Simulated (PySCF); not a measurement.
# How long does PBE0 take for C4HF3N2Se?

C4HF3N2Se (SMILES FC(F)=C(F)c1cn[se]n1) has 11 atoms, and is taken here as neutral and with spin multiplicity 1. An NMR calculation at the PBE0/pcSseg-1 level (199 basis functions) needed 38 s in PySCF, on 1 thread of an Arm Neoverse V2.

Neighbour distances include: N–Se 1.75 to 1.77 Å, C–F 1.32 to 1.35 Å, C–N 1.30 to 1.32 Å, C–C 1.34 to 1.45 Å. NMR calculations, run with PySCF 2.14.0 (with in-house routines). Settings: density fitting. Each run used 1 thread of an Arm Neoverse V2.
- OLYP (STO-3G, 64 functions): 11 s; mean C shielding 119.6 ppm, mean H shielding 24.64 ppm, HOMO–LUMO gap 2.74 eV
- OPBE (pcSseg-1, 199 functions): 36 s; mean C shielding 41.2 ppm, mean H shielding 22.77 ppm, HOMO–LUMO gap 3.09 eV
- PBE0 (pcSseg-1, 199 functions; also field gradients and a triplet excitation): 38 s; mean C shielding 32.7 ppm, mean H shielding 22.72 ppm, HOMO–LUMO gap 4.93 eV

No ratio to OLYP/STO-3G is drawn for PBE0/pcSseg-1, since the runs differ in settings.

Times are wall-clock times, each measured once on a host shared with other jobs, which makes it rough. The results hold for the settings shown, and need not be converged.
